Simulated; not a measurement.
# C5H7NOS: results and run times by method

C5H7NOS (SMILES CC(=O)C=CC(N)=S) has 15 atoms, and is taken here as neutral and with spin multiplicity 1. A run at the CCSD(T)/def2-SVP level (151 basis functions) finished in 91 s, on 2 threads of an Arm Neoverse V2. Every run below took under five minutes.

Neighbour distances include: C–S 1.66 Å, C–O 1.22 Å, C–N 1.35 Å, C–C 1.35 to 1.51 Å. Single points, run with an electronic-structure code. Hardware for each run: 2 threads of an Arm Neoverse V2.

| Method | Basis | Energy (hartree) | Correlation energy (hartree) | Wall time | Notes |
| --- | --- | --- | --- | --- | --- |
| MP2 | def2-TZVPP (357 functions) | −721.78750 | −1.40816 | 24 s | 12 frozen orbitals |
| CCSD(T) | def2-SVP (151 functions) | −721.11330 | −1.23991 | 91 s | 12 frozen orbitals |

No ratio is drawn from the two times, since the runs differ in settings.

Another geometry was used too. Neighbour distances include: C–S 1.65 Å, C–O 1.21 Å, C–N 1.34 Å, C–C 1.34 to 1.51 Å. Single point, computed with an electronic-structure code. Settings: def2-SVP (151 functions); no search from other starts. r²SCAN-D4 took 4.2 s on 2 threads of an Arm Neoverse V2. Result: energy −722.32803 hartree, HOMO–LUMO gap 1.85 eV.

The CCSD(T)/def2-SVP run was launched with `dft run input.yaml --threads 2 --pin off --max-ram 5220MiB --events-out events.jsonl --progress --plain --runs-dir runs`.

Times are wall-clock times, each measured once on a host shared with other jobs, which makes it rough. The program was a development build of December 2026, and later builds may differ in speed. Unless noted, its times include a search for a lower state from other starts. Results belong to these settings; their convergence is not shown here.
